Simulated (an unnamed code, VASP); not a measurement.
MgBe at 3 levels of theory: results, times and hardware

The system is a crystal of composition MgBe. A run at the HSE06 level (2 atoms, 5×5×5 k mesh) needed 76 s in VASP, with 1 MPI rank on an Intel Xeon Platinum 8481C (Sapphire Rapids).

Cell: 2 atoms, space group Pm-3m, edges of 3.080 Å, angles of 90°, 14.61 Å³ per atom. Single points, computed with VASP 6.6.1. Settings: no spin polarisation.

Method  Basis                 k mesh    Gap (eV)  Pressure (GPa)  Wall time  Hardware
PBE     PAW (Be, Mg), 520 eV  6×6×6     none      −0.1            3.4 s      1 MPI rank, AMD EPYC 9R45 (Zen 5)
r²SCAN  PAW (Be, Mg), 660 eV  14×14×14  none      −0.3            2.4 min    1 MPI rank, AMD EPYC 7R13 (Zen 3)

No ratio is drawn from the two times, since the runs differ in hardware and settings. The time of r²SCAN includes a first step with PBE, which took 33 s. A busy host probably lengthened the run of r²SCAN.

Starting cell: 2 atoms, space group Pm-3m, edges of 3.074 Å, angles of 90°, 14.52 Å³ per atom. Relaxation of cell and atoms, run with the unnamed code. Settings: plane waves to 500 eV with PAW; a 14×14×14 k mesh; no spin polarisation; r²SCAN on 1 thread of an Arm Neoverse V2. Result: relaxed volume 14.61 Å³/atom, no gap.

Another cell: 2 atoms, space group Pm-3m, edges of 2.902 Å, angles of 90°, 12.22 Å³ per atom. Single point, computed with VASP 6.6.1. Settings: plane waves to 520 eV with PAW (Be, Mg); a 5×5×5 k mesh; no spin polarisation. HSE06 took 76 s with 1 MPI rank on an Intel Xeon Platinum 8481C (Sapphire Rapids). Result: no gap, pressure 16.0 GPa.

The time of HSE06 includes a first step with PBE, which took 2.8 s.

Each step of the HSE06 run was launched with:
    mpirun -np 1 vasp_std > vasp.out

Each time is the wall time of a single run on a host shared with other jobs, which makes it rough. The unnamed code was a development build of December 2026. Results belong to these settings; their convergence is not shown here.
